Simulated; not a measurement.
Timings for Cu2F: PBE, CCSD(T) and more

Cu2F has 3 atoms, and is taken here with a charge of +1 and with spin multiplicity 1. A run at the CCSD(T)/def2-TZVPP level (159 basis functions) took 9.5 s, on 4 threads of an Arm Neoverse V1, building on an earlier run.

Neighbour distances: Cu–Cu 2.33 Å, Cu–F 1.93 Å. Single points, computed with an electronic-structure code. Each one ran with 4 threads of an Arm Neoverse V1.

Method     Basis                       Energy (hartree)  Correlation energy (hartree)  HOMO–LUMO gap (eV)  Wall time  Notes
PBE-D4     def2-TZVP (121 functions)   −3380.09315       –                             1.63                1.0 s      no search from other starts; started from an earlier run
r²SCAN-D4  def2-TZVP (121 functions)   −3380.60153       –                             1.96                2.2 s      no search from other starts; started from an earlier run
PBE0-D4    def2-TZVP (121 functions)   −3380.08787       –                             4.45                1.4 s
CCSD(T)    def2-TZVPP (159 functions)  −3378.28226       −1.13973                      –                   9.5 s      19 frozen orbitals; no search from other starts; started from an earlier run

No ratio to PBE-D4/def2-TZVP is drawn for r²SCAN-D4/def2-TZVP, PBE0-D4/def2-TZVP or CCSD(T)/def2-TZVPP, because of different settings or a start from an earlier run.

The CCSD(T)/def2-TZVPP run was launched with:
    dft run in.yaml --threads 4 --pin off --events-out ev --progress --plain --max-ram 3916MiB

Times are wall-clock times, each measured once on a shared host, where other jobs can slow it. The times of the program are those of a development build of December 2026. Unless noted, its times include a search for a lower state from other starts. Results belong to these settings; their convergence is not shown here.
